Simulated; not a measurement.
Fe16Ga6P6 at 2 levels of theory: results, times and hardware

The system is an interface cell of composition Fe16Ga6P6. A relaxation of the atoms at the r²SCAN+rVV10 level (28 atoms, 7×5×1 k mesh) took 22 min, on 8 threads of an Intel Xeon 6975P-C (Granite Rapids).

Starting cell: 28 atoms, edges of 3.844, 5.437 and 30.360 Å, angles of 90°. Relaxation of the atoms, computed with an electronic-structure code. Further output: populations. Settings: plane waves to 500 eV with PAW (an earlier set); a 7×5×1 k mesh; spin-polarised. r²SCAN+rVV10 took 22 min on 8 threads of an Intel Xeon 6975P-C (Granite Rapids). Result: no gap, net moment 41.80 μB.

Another structure of this composition, at the start: 28 atoms, edges of 3.894, 5.507 and 30.027 Å, angles of 90°. Relaxation of the atoms, run with an electronic-structure code. Further output: populations. Settings: plane waves to 420 eV with PAW (an earlier set); a 7×4×1 k mesh; spin-polarised. PBE took 52 s on one NVIDIA H100 GPU and 2 threads of an AMD EPYC 7R13 (Zen 3). Result: no gap, net moment 36.40 μB.

The r²SCAN+rVV10 run was launched with:
    dft run input.yaml --threads 8 --pin off --max-ram 24576MiB --backend cpu --events-out ev --progress --plain --runs-dir out

Each time is the wall time of a single run on a host shared with other jobs, which makes it rough. Other jobs may have used the GPU too. The program was a development build of December 2026, and later builds may differ in speed. With spin, its times can include a search for a lower state. Some runs may not have reached the lowest state. Results belong to these settings; their convergence is not shown here.
